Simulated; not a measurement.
# The cost of calculations on Mn3NiB

The system is a crystal of composition Mn3NiB. A run at the r²SCAN level (5 atoms, 10×10×10 k mesh) took 47 s, on 1 thread of an Intel Xeon at 2.5 GHz (Skylake/Cascade Lake). Every run below took under a minute.

Cell: 5 atoms, space group Pm-3m, edges of 3.891 Å, angles of 90°, 11.78 Å³ per atom. Single points with forces and stress, computed with an electronic-structure code. Settings: a 10×10×10 k mesh; no spin polarisation. Hardware for each run: 1 thread of an Intel Xeon at 2.5 GHz (Skylake/Cascade Lake).

| Method | Basis | Gap (eV) | Pressure (GPa) | Wall time |
| --- | --- | --- | --- | --- |
| PBE | PAW, 420 eV | none | −17.6 | 15 s |
| r²SCAN | PAW, 500 eV | none | −22.9 | 47 s |

No ratio is drawn from the two times, since the runs differ in settings.

The r²SCAN run was launched with `dft run input.yaml --threads 1 --pin off --max-ram 2560MiB --backend cpu --events-out ev --progress --plain --runs-dir out`.

Times are wall-clock times, each measured once on a host shared with other jobs, which makes it rough. The program was a development build of December 2026, and later builds may differ in speed. Results belong to these settings; their convergence is not shown here.
